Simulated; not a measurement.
# What r²SCAN and CCSD(T) cost for CH2OSn2

CH2OSn2 (SMILES [CH2]1[Sn]2=[Sn]1[O]2) has 6 atoms, and is taken here as neutral and with spin multiplicity 1. A run at the CCSD(T)/def2-SVP level (90 basis functions) needed 38 s, on 1 thread of an Intel Xeon at 2.5 GHz (Skylake/Cascade Lake). Every run below took under a minute.

Neighbour distances: Sn–Sn 3.16 Å, Sn–O 2.06 Å, Sn–C 2.24 Å, C–H 1.11 to 1.12 Å. Single points, computed with an electronic-structure code. Settings: core potential. Hardware for each run: 1 thread of an Intel Xeon at 2.5 GHz (Skylake/Cascade Lake).
- PBE0 (def2-TZVPD, 207 functions; also forces): 30 s; energy −543.09082 hartree, HOMO–LUMO gap 3.42 eV, dipole 1.95 D
- MP2 (def2-TZVPP, 190 functions; 10 frozen orbitals): 26 s; energy −541.68747 hartree, correlation energy −1.03730 hartree
- CCSD(T) (def2-SVP, 90 functions; 10 frozen orbitals): 38 s; energy −541.05745 hartree, correlation energy −0.56765 hartree

No ratio to PBE0/def2-TZVPD is drawn for MP2/def2-TZVPP or CCSD(T)/def2-SVP, since the runs differ in settings.

Another geometry was used too. Neighbour distances: Sn–Sn 3.27 Å, Sn–O 2.06 Å, Sn–C 2.29 to 2.30 Å, C–H 1.10 Å. Single point, run with an electronic-structure code. Settings: def2-SVP (90 functions); no search from other starts; core potential. r²SCAN-D4 took 5.7 s on 1 thread of an Intel Xeon at 2.5 GHz (Skylake/Cascade Lake). Result: energy −543.14839 hartree.

The CCSD(T)/def2-SVP run was launched with `dft run input.yaml --threads 1 --pin off --max-ram 2610MiB --events-out events.jsonl --progress --plain --runs-dir runs`.

Each time is the wall time of a single run on a shared host, where other jobs can slow it. The times of the program are those of a development build of December 2026. Unless noted, its times include a search for a lower state from other starts. Results belong to these settings; their convergence is not shown here.
